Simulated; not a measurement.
# How long does r²SCAN take for CH3F2LiSi?

CH3F2LiSi has 8 atoms, and is taken here as neutral and with spin multiplicity 1. A run at the r²SCAN-D4/def2-SVP level (84 basis functions) finished in 1.6 s, on 2 threads of an Arm Neoverse V1.

Neighbour distances include: Si–C 1.78 Å, Li–Si 2.61 Å, C–F 1.39 Å, Li–F 1.60 Å. No bond of normal length joins CHF2LiSi, H and H, which come within 0.80 Å. Single points, computed with an electronic-structure code. Each one ran with 2 threads of an Arm Neoverse V1.

| Method | Basis | Energy (hartree) | Wall time | Notes |
| --- | --- | --- | --- | --- |
| r²SCAN-D4 | def2-SVP (84 functions) | −536.12203 | 1.6 s | no search from other starts |
| HF | STO-3G (32 functions) | −528.02526 | 0.22 s |  |

No cost ratio is given, since the runs differ in settings.

The r²SCAN-D4/def2-SVP run was launched with `dft run input.yaml --threads 2 --pin off --max-ram 4350MiB --events-out events.jsonl --progress --plain --runs-dir runs`.

Times are wall-clock times, each measured once on a shared host, where other jobs can slow it. The program was a development build of December 2026, and later builds may differ in speed. Unless noted, its times include a search for a lower state from other starts. Results belong to these settings; their convergence is not shown here.
